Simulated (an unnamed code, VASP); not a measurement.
SrWO3: results and run times by method

The system is a crystal of composition SrWO3. A relaxation of cell and atoms at the r²SCAN level (10 atoms, 6×6×3 k mesh) took 2.6 min in the unnamed code, on 2 threads of an Intel Xeon Platinum 8488C (Sapphire Rapids), building on an earlier run.

Starting cell: 10 atoms, space group Pm-3m, edges of 3.966, 3.966 and 7.931 Å, angles of 90°, 12.47 Å³ per atom. Relaxation of cell and atoms, computed with the unnamed code. Further output: DOS, Bader charges, populations and fields on a grid. Settings: plane waves to 500 eV with PAW; a 6×6×3 k mesh; spin-polarised; started from an earlier run. r²SCAN took 2.6 min on 2 threads of an Intel Xeon Platinum 8488C (Sapphire Rapids). Result: relaxed volume 12.65 Å³/atom, no gap.

Another cell: 5 atoms, space group Pm-3m, edges of 4.007 Å, angles of 90°, 12.86 Å³ per atom. Single point with populations and fields on a grid, run with VASP 6.6.1. Settings: plane waves to 520 eV with PAW (O, Sr_sv, W_sv); a 5×5×5 shifted k mesh; spin-polarised; PBE with 1 MPI rank on an Intel Xeon Platinum 8488C (Sapphire Rapids). Result: no gap, pressure 2.4 GPa, net moment 0.88 μB.

The r²SCAN run was launched with:
    dft run input.yaml --threads 2 --pin off --max-ram 4096MiB --backend cpu --events-out ev --progress --plain --runs-dir out

Each time is the wall time of a single run on a shared host, where other jobs can slow it. The unnamed code was a development build of December 2026, and later builds may differ in speed. Results belong to these settings; their convergence is not shown here.
